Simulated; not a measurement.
How long does CCSD(T) take for MoH4SO4?

MoH4SO4 (SMILES [OH][Mo]([OH])([OH])([OH])=[S]) has 10 atoms, and is taken here as neutral and with spin multiplicity 1. A run at the CCSD(T)/def2-TZVPP level (278 basis functions) needed 12 min, on 4 threads of an Arm Neoverse V2.

Neighbour distances: Mo–S 2.10 Å, Mo–O 1.86 to 2.03 Å, O–H 0.96 to 0.97 Å. Single points, run with an electronic-structure code. Settings: core potential. Each one ran with 4 threads of an Arm Neoverse V2.

Method      Basis                       Energy (hartree)  Correlation energy (hartree)  HOMO–LUMO gap (eV)  Dipole (D)  Wall time  Notes
BLYP-D4     def2-TZVPP (278 functions)  −770.00108        –                             2.87                –           3.5 s
revPBE-D4   def2-TZVPP (278 functions)  −769.95275        –                             2.88                –           3.0 s
B97M-V      def2-TZVPP (278 functions)  −769.83683        –                             3.31                –           13 s
r²SCAN-D4   def2-TZVPP (278 functions)  −769.90775        –                             3.18                3.53        8.0 s      also forces
HSE06-D4    def2-TZVPP (278 functions)  −769.52380        –                             4.17                –           5.5 s
PBE0-D4     def2-TZVPP (278 functions)  −769.54471        –                             4.94                –           4.8 s
r²SCANh-D4  def2-TZVPP (278 functions)  −769.84921        –                             3.96                –           8.5 s
B2PLYP      def2-TZVPP (278 functions)  −769.62800        –                             –                   –           12 s       9 frozen orbitals
MP2         def2-QZVPP (499 functions)  −769.01134        −1.93857                      –                   –           46 s       9 frozen orbitals
RPA@PBE     def2-TZVPP (278 functions)  −769.51589        −2.58467                      –                   –           9.0 s      9 frozen orbitals
CCSD(T)     def2-TZVPP (278 functions)  −768.86335        −1.82173                      –                   –           12 min     9 frozen orbitals

With matching settings and hardware, B2PLYP/def2-TZVPP took about 3.3 times as long as BLYP-D4/def2-TZVPP, RPA@PBE/def2-TZVPP about 2.6 times and CCSD(T)/def2-TZVPP about 200 times. No ratio to BLYP-D4/def2-TZVPP is drawn for r²SCAN-D4/def2-TZVPP or MP2/def2-QZVPP, since the runs differ in settings.

The CCSD(T)/def2-TZVPP run was launched with:
    dft run in.yaml --threads 4 --pin off --events-out ev --progress --plain --max-ram 11315MiB

Each time is the wall time of a single run on a host shared with other jobs, which makes it rough. The times of the program are those of a development build of December 2026. Unless noted, its times include a search for a lower state from other starts. The results hold for the settings shown, and need not be converged.
